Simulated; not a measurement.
Si2H3ClF: results and run times by method

Si2H3ClF has 7 atoms, and is taken here as neutral and with spin multiplicity 2. A run at the CCSD(T)/def2-SVP level (83 basis functions) finished in 15 s, on 1 thread of an Arm Neoverse V2.

Neighbour distances: Si–Cl 2.07 Å, Si–Si 2.32 Å, Si–F 1.62 Å, Si–H 1.49 Å. Single points, run with an electronic-structure code. Settings: def2-SVP (83 functions); unrestricted. Each one ran with 1 thread of an Arm Neoverse V2.

Method   Energy (hartree)  Correlation energy (hartree)  Wall time  Notes
PBE      −1139.88931       –                             3.6 s
r²SCAN   −1140.35898       –                             8.7 s
HF       −1138.21022       –                             1.3 s
B3LYP    −1140.52975       –                             4.5 s
ωB97M-V  −1140.38112       –                             21 s
MP2      −1138.70173       −0.49152                      1.4 s      16 frozen orbitals
CCSD(T)  −1138.75794       −0.54773                      15 s       16 frozen orbitals

No ratio to PBE is drawn for the higher levels, because of different settings or searches for a lower state. MP2 gives 90 % of the correlation energy of CCSD(T).

The CCSD(T) run was launched with:
    dft run run.yaml --threads 1 --pin off --max-ram 3480MiB --events-out events.jsonl --progress --plain --runs-dir runs

Times are wall-clock times, each measured once on a shared host, where other jobs can slow it. The times of the program are those of a development build of December 2026. Unless noted, its times include a search for a lower state from other starts. The results hold for the settings shown, and need not be converged.
